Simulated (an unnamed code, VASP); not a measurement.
# K2CrF6 at 2 levels of theory: results, times and hardware

The system is a crystal of composition K2CrF6. A run at the r²SCAN level (9 atoms, 5×5×5 k mesh) needed 3.2 min in the unnamed code, on 2 threads of an Intel Xeon Platinum 8259CL (Cascade Lake), building on an earlier run.

Starting cell: 9 atoms, space group Fm-3m, edges of 5.891 Å, angles of 60°, 16.06 Å³ per atom. Relaxation of cell and atoms, computed with VASP 6.6.1. Further output: populations. Settings: plane waves to 600 eV with PAW (Cr_pv, F, K_sv); a 4×4×4 k mesh; spin-polarised; PBE-D3(BJ)+U (U = 3.7 eV on Cr). Result: relaxed volume 15.26 Å³/atom, no gap, net moment 2.00 μB.

Another cell: 9 atoms, space group Fm-3m, edges of 5.821 Å, angles of 60°, 15.50 Å³ per atom. Single point with forces, stress, bands on a path, DOS, Bader charges, populations and fields on a grid, computed with the unnamed code. Settings: plane waves to 500 eV with PAW; a 5×5×5 k mesh; spin-polarised; symmetry off; started from an earlier run. r²SCAN took 3.2 min on 2 threads of an Intel Xeon Platinum 8259CL (Cascade Lake). Result: gap 0.77 eV, pressure −5.1 GPa, largest force 1.119 eV/Å, net moment 2.00 μB.

The forces show that the atoms are well away from equilibrium.

The r²SCAN run was launched with `dft run input.yaml --threads 2 --pin off --max-ram 5120MiB --backend cpu --events-out ev --progress --plain --runs-dir out`.

Each time is the wall time of a single run on a host shared with other jobs, which makes it rough. The unnamed code was a development build of December 2026, and later builds may differ in speed. Gaps are read on the k mesh, which can miss the band edges. Results belong to these settings; their convergence is not shown here.
